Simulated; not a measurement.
# Sn8SiH16 at 5 levels of theory: results, times and hardware

Sn8SiH16 has 25 atoms, and is taken here as neutral and with spin multiplicity 1. A run at the RPA@PBE/def2-SVP level (306 basis functions) took 39 s, on 4 threads of an Arm Neoverse V2, building on an earlier run. Every run below took under a minute.

Neighbour distances: Sn–Sn 2.81 Å, Sn–Si 2.59 to 2.60 Å, Sn–H 1.73 to 1.74 Å, Si–H 1.51 Å. Single points, computed with an electronic-structure code. Settings: def2-SVP (306 functions); no search from other starts; core potential; started from an earlier run. Each one ran with 4 threads of an Arm Neoverse V2.

| Method | Energy (hartree) | Correlation energy (hartree) | HOMO–LUMO gap (eV) | Dipole (D) | Wall time | Notes |
| --- | --- | --- | --- | --- | --- | --- |
| PBE-D4 | −2013.28477 | – | 3.94 | – | 9.5 s |  |
| r²SCAN-D4 | −2014.08093 | – | 4.36 | – | 20 s |  |
| PBE0-D4 | −2013.41996 | – | 5.59 | 0.14 | 27 s | also forces |
| MP2 | −2005.97653 | −1.00599 | – | – | 31 s | 37 frozen orbitals |
| RPA@PBE | −2006.68934 | −1.87507 | – | – | 39 s | 37 frozen orbitals |

No ratio to PBE-D4 is drawn for the higher levels, because of different settings or a start from an earlier run.

The RPA@PBE run was launched with `dft run in.yaml --threads 4 --pin off --events-out ev --progress --plain --max-ram 6963MiB`.

Each time is the wall time of a single run on a shared host, where other jobs can slow it. The program was a development build of December 2026, and later builds may differ in speed. Results belong to these settings; their convergence is not shown here.
